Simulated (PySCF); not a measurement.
# C7H8B: results and run times by method

C7H8B (SMILES Bc1ccccc1[CH2+]) has 16 atoms, and is taken here with a charge of +1 and with spin multiplicity 1. A TDDFT calculation at the B3LYP/def2-SVPD level (224 basis functions) needed 35 s in PySCF, on 1 thread of an Arm Neoverse V1. Every run below took under a minute.

Neighbour distances: C–C 1.36 to 1.46 Å, B–C 1.54 Å, C–H 1.08 Å, B–H 1.17 Å. TDDFT calculations with polarisability, run with PySCF 2.14.0 (with in-house routines). Settings: def2-SVPD (224 functions); density fitting.

| Method | Lowest singlet excitation (eV) | HOMO–LUMO gap (eV) | Wall time | Hardware | Notes |
| --- | --- | --- | --- | --- | --- |
| BP86 | 2.46 | 1.96 | 40 s | 1 thread, Arm Neoverse V2 | 3 singlets and 5 triplets |
| B3LYP | 2.75 | 3.35 | 35 s | 1 thread, Arm Neoverse V1 | 8 singlets and 3 triplets |

No cost ratio is given, since the runs differ in hardware and settings.

Each time is the wall time of a single run on a host shared with other jobs, which makes it rough. Results belong to these settings; their convergence is not shown here.
